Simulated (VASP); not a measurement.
# Ga4Sb3 at 2 levels of theory: results, times and hardware

The system is a slab of composition Ga4Sb3. A run at the r²SCAN level (7 atoms, 8×8×1 k mesh) finished in 19 min in VASP, with 1 MPI rank on an Intel Xeon Platinum 8559C (Emerald Rapids).

Cell: 7 atoms, edges of 4.321, 4.321 and 24.167 Å, angles of 90°. Single points with forces and stress, computed with VASP 6.6.1. Settings: plane waves to 520 eV with PAW (Ga_d, Sb); no spin polarisation.

| Method | k mesh | Gap (eV) | Largest force (eV/Å) | Wall time | Hardware | Notes |
| --- | --- | --- | --- | --- | --- | --- |
| PBEsol | 8×8×3 | none | 0.673 | 7.9 min | 1 MPI rank, Intel Xeon 6975P-C (Granite Rapids) | also fields on a grid |
| r²SCAN | 8×8×1 | none | 0.812 | 19 min | 1 MPI rank, Intel Xeon Platinum 8559C (Emerald Rapids) |  |

No cost ratio is given, since the runs differ in hardware and settings. The forces show that the atoms are well away from equilibrium. The time of r²SCAN includes a first step with PBE, which took 3.2 min.

Each step of the r²SCAN run was launched with `mpirun -np 1 vasp_std > vasp.out`.

Each time is the wall time of a single run on a shared host, where other jobs can slow it. Results belong to these settings; their convergence is not shown here.
